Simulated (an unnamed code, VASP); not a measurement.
# Pb4SnS5: results and run times by method

The system is a crystal of composition Pb4SnS5. A relaxation of cell and atoms at the r²SCAN+rVV10 level (10 atoms, 6×6×4 k mesh) took 2.6 min in the unnamed code, on 4 threads of an Arm Neoverse V2.

Starting cell: 10 atoms, space group C2/m, edges of 7.182, 7.182 and 10.172 Å, angles of 118.2°, 118.2° and 33.5°, 25.23 Å³ per atom. Relaxation of cell and atoms, computed with the unnamed code. Settings: plane waves to 500 eV with PAW; a 6×6×4 k mesh; no spin polarisation. r²SCAN+rVV10 took 2.6 min on 4 threads of an Arm Neoverse V2. Result: relaxed volume 25.82 Å³/atom, gap 0.29 eV.

The cell is the same as at the start above. Single point with forces and stress, computed with VASP 6.6.1. Settings: plane waves to 500 eV with PAW (Pb_d, S, Sn_d); a 6×6×2 k mesh; no spin polarisation; PBEsol. Result: gap 0.04 eV, pressure 0.0 GPa, largest force 0.006 eV/Å.

The r²SCAN+rVV10 run was launched with `dft run input.yaml --threads 4 --pin off --max-ram 4608MiB --backend cpu --events-out ev --progress --plain --runs-dir out`.

Times are wall-clock times, each measured once on a host shared with other jobs, which makes it rough. The times of the unnamed code are those of a development build of December 2026. Gaps are read on the k mesh, which can miss the band edges. Results belong to these settings; their convergence is not shown here.
